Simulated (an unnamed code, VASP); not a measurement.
# Zr2Au at 4 levels of theory: results, times and hardware

The system is a crystal of composition Zr2Au.

Starting cell: 3 atoms, space group I4/mmm, edges of 6.293 Å, angles of 149.5°, 149.5° and 43.6°, 21.32 Å³ per atom. Relaxations of cell and atoms, run with the unnamed code. Settings: an 18×18×18 k mesh; no spin polarisation. Each one ran with 1 thread of an Arm Neoverse V2.
- PBE-D3(BJ) (plane waves to 420 eV with PAW): 3.8 min; relaxed volume 20.56 Å³/atom, no gap
- PBEsol (plane waves to 420 eV with PAW): 3.7 min; relaxed volume 20.50 Å³/atom, no gap
- r²SCAN (plane waves to 500 eV with PAW): 9.3 min; relaxed volume 21.14 Å³/atom, no gap

No ratio to PBE-D3(BJ) is drawn for r²SCAN, since the runs differ in settings.

Another cell: 3 atoms, space group I4/mmm, edges of 3.232, 3.232 and 6.397 Å, angles of 75.4°, 75.4° and 90°, 20.81 Å³ per atom. Single point with forces, stress and fields on a grid, computed with VASP 6.6.1. Settings: plane waves to 400 eV with PAW (Au, Zr_sv); a 4×4×4 k mesh; no spin polarisation. HSE06 result: no gap, pressure 2.7 GPa, largest force 2.194 eV/Å.

The forces show that the atoms are well away from equilibrium.

Each step of the HSE06 run was launched with `mpirun -np 1 vasp_std > vasp.out`.

Times are wall-clock times, each measured once on a host shared with other jobs, which makes it rough. The unnamed code was a development build of December 2026, and later builds may differ in speed. The 4×4×4 mesh is coarse, and a denser one would cost more. The results hold for the settings shown, and need not be converged.
